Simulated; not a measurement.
How long does CCSD(T) take for AlSiH2TeF?

AlSiH2TeF (SMILES [F][Al]1[SiH2][Te]1) has 6 atoms, and is taken here as neutral and with spin multiplicity 1. A run at the CCSD(T)/def2-SVP level (86 basis functions) finished in 16 s, on 1 thread of an Intel Xeon at 2.5 GHz (Skylake/Cascade Lake). Every run below took under a minute.

Neighbour distances include: Si–Te 2.62 Å, Al–Te 2.47 Å, Al–Si 2.34 Å, Al–F 1.66 Å. Single points, computed with an electronic-structure code. Settings: core potential. Hardware for each run: 1 thread of an Intel Xeon at 2.5 GHz (Skylake/Cascade Lake).

Method   Basis                       Energy (hartree)  Correlation energy (hartree)  HOMO–LUMO gap (eV)  Dipole (D)  Wall time  Notes
PBE0     def2-TZVPD (203 functions)  −900.84689        –                             4.98                1.09        27 s       also forces
MP2      def2-TZVPP (193 functions)  −899.52787        −0.90117                      –                   –           18 s       15 frozen orbitals
CCSD(T)  def2-SVP (86 functions)     −898.79779        −0.49830                      –                   –           16 s       15 frozen orbitals

No ratio to PBE0/def2-TZVPD is drawn for MP2/def2-TZVPP or CCSD(T)/def2-SVP, since the runs differ in settings.

Another geometry was used too. Neighbour distances include: Si–Te 2.87 Å, Al–Te 2.47 Å, Al–Si 2.40 Å, Al–F 1.66 Å. Single point, computed with an electronic-structure code. Settings: def2-SVP (86 functions); no search from other starts; core potential. r²SCAN-D4 took 4.5 s on 1 thread of an Intel Xeon at 2.5 GHz (Skylake/Cascade Lake). Result: energy −900.84752 hartree.

The CCSD(T)/def2-SVP run was launched with:
    dft run input.yaml --threads 1 --pin off --max-ram 2610MiB --events-out events.jsonl --progress --plain --runs-dir runs

Times are wall-clock times, each measured once on a host shared with other jobs, which makes it rough. The program was a development build of December 2026, and later builds may differ in speed. Unless noted, its times include a search for a lower state from other starts. The results hold for the settings shown, and need not be converged.
